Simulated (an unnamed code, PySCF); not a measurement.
# Timings for C5H10O: LDA, CCSD(T) and more

C5H10O (SMILES OC1CCCC1) has 16 atoms, and is taken here as neutral and with spin multiplicity 1. A run at the CCSD(T)/def2-TZVPP level (326 basis functions) finished in 8.5 s in the unnamed code, on one NVIDIA H100 GPU and 2 threads of an AMD EPYC 7R13 (Zen 3).

Neighbour distances: C–O 1.42 Å, C–C 1.52 to 1.54 Å, O–H 0.96 Å, C–H 1.09 to 1.10 Å. Single points, run with the unnamed code. Each one ran with one NVIDIA H100 GPU and 2 threads of an AMD EPYC 7R13 (Zen 3).

| Method | Basis | Energy (hartree) | Correlation energy (hartree) | HOMO–LUMO gap (eV) | Dipole (D) | Wall time | Notes |
| --- | --- | --- | --- | --- | --- | --- | --- |
| LDA | def2-TZVPP (326 functions) | −269.49084 | – | 5.95 | – | 4.9 s |  |
| revPBE-D4 | def2-TZVPP (326 functions) | −271.83164 | – | 6.02 | – | 2.9 s |  |
| B97M-V | def2-TZVPP (326 functions) | −271.86215 | – | 6.64 | – | 5.5 s |  |
| r²SCAN-D4 | def2-TZVPP (326 functions) | −271.72088 | – | 6.97 | 1.71 | 6.0 s | also forces |
| HSE06-D4 | def2-TZVPP (326 functions) | −271.55300 | – | 7.65 | – | 4.2 s |  |
| PBE0-D4 | def2-TZVPP (326 functions) | −271.56954 | – | 8.43 | – | 2.9 s |  |
| r²SCAN0-D4 | def2-TZVPP (326 functions) | −271.69701 | – | 9.09 | – | 6.0 s |  |
| PBE-QIDH | def2-TZVPP (326 functions) | −271.52479 | – | – | – | 7.0 s | 6 frozen orbitals |
| MP2 | def2-QZVPP (642 functions) | −271.30816 | −1.17249 | – | – | 7.5 s | 6 frozen orbitals |
| RPA@PBE | def2-TZVPP (326 functions) | −271.85729 | −1.79145 | – | – | 8.0 s | 6 frozen orbitals |
| CCSD(T) | def2-TZVPP (326 functions) | −271.31776 | −1.19447 | – | – | 8.5 s | 6 frozen orbitals |

No ratio to LDA/def2-TZVPP is drawn for the higher levels, because of different settings or a GPU on a shared host.

Neighbour distances: C–O 1.42 Å, C–C 1.52 to 1.54 Å, O–H 0.96 Å, C–H 1.09 to 1.10 Å. NMR calculations, run with PySCF 2.14.0 (with in-house routines). Settings: pcSseg-2 (356 functions); density fitting. Each run used 1 thread of an Arm Neoverse V1.

| Method | Mean C shielding (ppm) | Mean H shielding (ppm) | HOMO–LUMO gap (eV) |
| --- | --- | --- | --- |
| KT3 | 139.7 | 29.81 | 5.86 |
| ωB97X-D | 143.3 | 29.90 | 11.85 |

The CCSD(T)/def2-TZVPP run was launched with `dft run in.yaml --threads 2 --pin off --events-out ev --progress --plain --max-ram 32768MiB --backend cuda --devices 0, --max-vram 18GiB`.

Each time is the wall time of a single run on a shared host, where other jobs can slow it. Other jobs may have used the GPU too. The times of the unnamed code are those of a development build of December 2026. Unless noted, its times include a search for a lower state from other starts. Results belong to these settings; their convergence is not shown here.
